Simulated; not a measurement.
# What PBE and HSE06 cost for B64N63Cl

The system is a supercell of composition B64N63Cl with a charge of +2 per cell. A run at the HSE06 level (128 atoms, 1×1×1 shifted k mesh) needed 19 s, on one NVIDIA H100 GPU and 4 threads of an AMD EPYC 7R13 (Zen 3), building on an earlier run. Every run below took under a minute.

Cell: 128 atoms, edges of 9.953, 9.953 and 12.991 Å, angles of 90°, 90° and 120°, 8.71 Å³ per atom. Single points with forces, computed with an electronic-structure code. Settings: no spin polarisation. Each run used one NVIDIA H100 GPU and 4 threads of an AMD EPYC 7R13 (Zen 3).

| Method | Basis | k mesh | Gap (eV) | Largest force (eV/Å) | Wall time | Notes |
| --- | --- | --- | --- | --- | --- | --- |
| PBE | PAW (an earlier set), 420 eV | 2×2×2 shifted | 1.81 | 0.078 | 11 s | started from an earlier run; also populations and analysis of states |
| r²SCAN | PAW (an earlier set), 500 eV | 1×1×1 shifted | 2.36 | 0.288 | 7.1 s |  |
| HSE06 | PAW (an earlier set), 420 eV | 1×1×1 shifted | 3.09 | 0.311 | 19 s | started from an earlier run; also populations and analysis of states |

No ratio to PBE is drawn for r²SCAN or HSE06, since the runs differ in settings.

Times are wall-clock times, each measured once on a host shared with other jobs, which makes it rough. Other jobs may have used the GPU too. The times of the program are those of a development build of December 2026. Gaps lie between the cell's highest filled and lowest empty level on the k mesh. The 1×1×1 mesh is coarse, and a denser one would cost more. The results hold for the settings shown, and need not be converged.
